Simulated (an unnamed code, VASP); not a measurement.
KHF2: PBEsol and r²SCAN

The system is a crystal of composition KHF2. A relaxation of cell and atoms at the r²SCAN+rVV10 level (8 atoms, 12×12×2 k mesh) finished in 57 min in VASP, with 1 MPI rank on an AMD EPYC (Zen 5).

Starting cell: 8 atoms, space group P6_3/mmc, edges of 3.050, 3.050 and 10.694 Å, angles of 90°, 90° and 120°, 10.77 Å³ per atom. Relaxation of cell and atoms, run with VASP 6.6.1. Settings: plane waves to 660 eV with PAW (F, H, K_sv); a 12×12×2 k mesh; no spin polarisation. r²SCAN+rVV10 took 57 min with 1 MPI rank on an AMD EPYC (Zen 5). Result: relaxed volume 10.64 Å³/atom, gap 3.42 eV.

The time of r²SCAN+rVV10 includes a first relaxation with PBE, which took 11 min.

Starting cell: 8 atoms, space group P6_3/mmc, edges of 3.152, 3.152 and 12.218 Å, angles of 90°, 90° and 120°, 13.14 Å³ per atom. Relaxation of cell and atoms, run with the unnamed code. Settings: plane waves to 420 eV with PAW; a 9×9×2 k mesh; no spin polarisation. PBEsol result: relaxed volume 10.77 Å³/atom, gap 2.80 eV.

Each step of the r²SCAN+rVV10 run was launched with:
    mpirun -np 1 vasp_std > vasp.out

Each time is the wall time of a single run on a shared host, where other jobs can slow it. The unnamed code was a development build of December 2026. Gaps are read on the k mesh, which can miss the band edges. Results belong to these settings; their convergence is not shown here.
